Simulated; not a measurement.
# Timings for C7H4O: r²SCAN, CCSD(T) and more

C7H4O (SMILES C#CC(=C)C(=O)C#C) has 12 atoms, and is taken here as neutral and with spin multiplicity 1. A run at the CCSD(T)/def2-SVP level (132 basis functions) took 19 s, on 4 threads of an Arm Neoverse V1.

Neighbour distances: C–O 1.21 Å, C–C 1.21 to 1.50 Å, C–H 1.07 to 1.09 Å. Single points, computed with an electronic-structure code. Each run used 4 threads of an Arm Neoverse V1.
- MP2 (def2-TZVPP, 304 functions; 8 frozen orbitals): 6.6 s; energy −343.51890 hartree, correlation energy −1.28884 hartree
- CCSD(T) (def2-SVP, 132 functions; 8 frozen orbitals): 19 s; energy −342.98744 hartree, correlation energy −1.14712 hartree

No cost ratio is given, since the runs differ in settings.

Another geometry was used too. Neighbour distances: C–O 1.21 Å, C–C 1.20 to 1.49 Å, C–H 1.05 to 1.08 Å. Single point, computed with an electronic-structure code. Settings: def2-SVP (132 functions); no search from other starts. r²SCAN-D4 took 1.6 s on 4 threads of an Arm Neoverse V1. Result: energy −343.73757 hartree.

The CCSD(T)/def2-SVP run was launched with `dft run input.yaml --threads 4 --pin off --max-ram 7830MiB --events-out events.jsonl --progress --plain --runs-dir runs`.

Each time is the wall time of a single run on a shared host, where other jobs can slow it. The times of the program are those of a development build of December 2026. Unless noted, its times include a search for a lower state from other starts. The results hold for the settings shown, and need not be converged.
